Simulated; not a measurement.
W2H3: results and run times by method

W2H3 has 5 atoms, and is taken here as neutral and with spin multiplicity 4, which need not be its ground state. A run at the CCSD(T)/def2-TZVPP level (154 basis functions) took 3.0 min, on 4 threads of an Arm Neoverse V2, building on an earlier run. Every run below took under five minutes.

Neighbour distances: W–W 2.23 Å, W–H 1.71 to 1.72 Å. Single points, run with an electronic-structure code. Settings: unrestricted; no search from other starts; core potential; started from an earlier run. Hardware for each run: 4 threads of an Arm Neoverse V2.

Method        Basis                       Energy (hartree)  Correlation energy (hartree)  Wall time  Notes
PBE-D4        def2-TZVP (98 functions)    −135.90818        –                             1.7 s
revPBE-D4     def2-TZVP (98 functions)    −135.99426        –                             1.7 s
r²SCAN-D4     def2-TZVP (98 functions)    −135.88827        –                             4.5 s
B3LYP-D4      def2-TZVP (98 functions)    −135.87219        –                             2.2 s
CAM-B3LYP-D4  def2-TZVP (98 functions)    −135.68021        –                             3.2 s
ωB97M-V       def2-TZVP (98 functions)    −135.57869        –                             22 s
MP2           def2-TZVP (98 functions)    −135.04084        −0.70150                      0.85 s     no frozen orbitals
RPA@PBE       def2-TZVP (98 functions)    −135.36419        −1.10820                      2.6 s      no frozen orbitals
CCSD(T)       def2-TZVPP (154 functions)  −135.28241        −0.93759                      3.0 min    no frozen orbitals

No ratio to PBE-D4/def2-TZVP is drawn for the higher levels, because of different settings or a start from an earlier run. ⟨S²⟩ of the unrestricted determinant reaches 5.07, against 3.75 for a pure spin state. The T1 diagnostic reaches 0.077, so coupled cluster is less dependable here than usual.

The CCSD(T)/def2-TZVPP run was launched with:
    dft run in.yaml --threads 4 --pin off --events-out ev --progress --plain --max-ram 3916MiB

Times are wall-clock times, each measured once on a host shared with other jobs, which makes it rough. The program was a development build of December 2026, and later builds may differ in speed. The results hold for the settings shown, and need not be converged.
